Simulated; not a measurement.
# Timings for C3H8BP: r²SCAN, CCSD(T) and more

C3H8BP (SMILES C=CB(C)P) has 13 atoms, and is taken here as neutral and with spin multiplicity 1. A run at the CCSD(T)/def2-SVP level (114 basis functions) needed 14 s, on 2 threads of an Intel Xeon at 2.7 GHz.

Neighbour distances include: B–P 1.91 Å, C–C 1.35 Å, B–C 1.56 to 1.58 Å, P–H 1.43 Å. Single points, run with an electronic-structure code. Hardware for each run: 2 threads of an Intel Xeon at 2.7 GHz.

| Method | Basis | Energy (hartree) | Correlation energy (hartree) | Wall time | Notes |
| --- | --- | --- | --- | --- | --- |
| MP2 | def2-TZVPP (278 functions) | −484.48724 | −0.75683 | 12 s | 9 frozen orbitals |
| CCSD(T) | def2-SVP (114 functions) | −484.16697 | −0.70815 | 14 s | 9 frozen orbitals |

No ratio is drawn from the two times, since the runs differ in settings.

Another geometry was used too. Neighbour distances include: B–P 1.89 Å, C–C 1.33 Å, B–C 1.55 to 1.58 Å, P–H 1.38 Å. Single point, run with an electronic-structure code. Settings: def2-SVP (114 functions); no search from other starts. r²SCAN-D4 took 1.8 s on 2 threads of an Intel Xeon at 2.7 GHz. Result: energy −484.98251 hartree.

The CCSD(T)/def2-SVP run was launched with `dft run input.yaml --threads 2 --pin off --max-ram 4350MiB --events-out events.jsonl --progress --plain --runs-dir runs`.

Each time is the wall time of a single run on a host shared with other jobs, which makes it rough. The program was a development build of December 2026, and later builds may differ in speed. Unless noted, its times include a search for a lower state from other starts. Results belong to these settings; their convergence is not shown here.
